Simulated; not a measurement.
# What r²SCAN and CCSD(T) cost for Si2H3OClF

Si2H3OClF (SMILES F[SiH](Cl)O[SiH2+]) has 8 atoms, and is taken here with a charge of +1 and with spin multiplicity 1. A run at the CCSD(T)/def2-SVP level (97 basis functions) took 8.1 s, on 1 thread of an Intel Xeon Platinum 8488C (Sapphire Rapids). Every run below took under a minute.

Neighbour distances: Si–Cl 2.00 Å, Si–F 1.60 Å, Si–O 1.58 to 1.73 Å, Si–H 1.46 to 1.48 Å. Single points, computed with an electronic-structure code. Each run used 1 thread of an Intel Xeon Platinum 8488C (Sapphire Rapids).
- PBE0 (def2-TZVPD, 239 functions; also forces): 13 s; energy −1215.48359 hartree, HOMO–LUMO gap 5.37 eV
- MP2 (def2-TZVPP, 230 functions; 17 frozen orbitals): 8.7 s; energy −1214.33722 hartree, correlation energy −0.87712 hartree
- CCSD(T) (def2-SVP, 97 functions; 17 frozen orbitals): 8.1 s; energy −1213.57383 hartree, correlation energy −0.72040 hartree

No ratio to PBE0/def2-TZVPD is drawn for MP2/def2-TZVPP or CCSD(T)/def2-SVP, since the runs differ in settings.

Another geometry was used too. Neighbour distances: Si–Cl 1.95 Å, Si–F 1.59 Å, Si–O 1.55 to 1.74 Å, Si–H 1.44 to 1.45 Å. Single point, run with an electronic-structure code. Settings: def2-SVP (97 functions); no search from other starts. r²SCAN-D4 took 2.0 s on 1 thread of an Intel Xeon Platinum 8488C (Sapphire Rapids). Result: energy −1215.29438 hartree, HOMO–LUMO gap 4.22 eV.

The CCSD(T)/def2-SVP run was launched with `dft run input.yaml --threads 1 --pin off --max-ram 2610MiB --events-out events.jsonl --progress --plain --runs-dir runs`.

Times are wall-clock times, each measured once on a shared host, where other jobs can slow it. The times of the program are those of a development build of December 2026. Unless noted, its times include a search for a lower state from other starts. The results hold for the settings shown, and need not be converged.
